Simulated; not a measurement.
# What HF and r²SCAN cost for C5H12B2

C5H12B2 (SMILES BC=CCBCC) has 19 atoms, and is taken here as neutral and with spin multiplicity 1. A run at the r²SCAN-D4/def2-SVP level (158 basis functions) finished in 2.1 s, on 4 threads of an Arm Neoverse V1. Every run below took under ten seconds.

Neighbour distances: C–C 1.34 to 1.53 Å, B–C 1.53 to 1.59 Å, C–H 1.08 to 1.10 Å, B–H 1.17 Å. Single points, computed with an electronic-structure code. Each run used 4 threads of an Arm Neoverse V1.

| Method | Basis | Energy (hartree) | Wall time | Notes |
| --- | --- | --- | --- | --- |
| r²SCAN-D4 | def2-SVP (158 functions) | −247.05775 | 2.1 s | no search from other starts |
| HF | STO-3G (47 functions) | −242.72746 | 0.20 s |  |

No cost ratio is given, since the runs differ in settings.

The r²SCAN-D4/def2-SVP run was launched with `dft run input.yaml --threads 4 --pin off --max-ram 7830MiB --events-out events.jsonl --progress --plain --runs-dir runs`.

Each time is the wall time of a single run on a shared host, where other jobs can slow it. The program was a development build of December 2026, and later builds may differ in speed. Unless noted, its times include a search for a lower state from other starts. Results belong to these settings; their convergence is not shown here.
